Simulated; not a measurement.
# How long does B3LYP take for WH3OF5?

WH3OF5 has 10 atoms, and is taken here as neutral and with spin multiplicity 1. A geometry optimisation at the B3LYP/def2-SVP level (131 basis functions) finished in 2.1 min, on 4 threads of an Arm Neoverse V1.

Neighbour distances at the start include: W–F 1.87 to 1.88 Å, W–O 1.85 Å, W–H 1.72 Å, F–H 0.93 Å. No bond of normal length joins WH2OF4 and HF, which come within 1.86 Å. Geometry optimisation, computed with an electronic-structure code. Settings: def2-SVP (131 functions); core potential. B3LYP took 2.1 min on 4 threads of an Arm Neoverse V1. Result: energy −643.11225 hartree, dipole 0.17 D.

Neighbour distances at the start include: W–F 1.84 to 1.86 Å, W–O 1.91 Å, W–H 1.66 Å, F–H 0.91 Å. No bond of normal length joins WH2OF4 and HF, which come within 2.21 Å. Geometry optimisation, computed with an electronic-structure code. Settings: def2-SVP (131 functions); core potential. HF took 27 s on 2 threads of an Intel Xeon 6975P-C (Granite Rapids). Result: energy −639.84613 hartree, dipole 3.21 D.

The B3LYP run was launched with `dft run input.yaml --threads 4 --pin off --max-ram 5120MiB --backend cpu --events-out ev --progress --plain --runs-dir out`.

Each time is the wall time of a single run on a host shared with other jobs, which makes it rough. The times of the program are those of a development build of December 2026. Unless noted, its times include a search for a lower state from other starts. The results hold for the settings shown, and need not be converged.
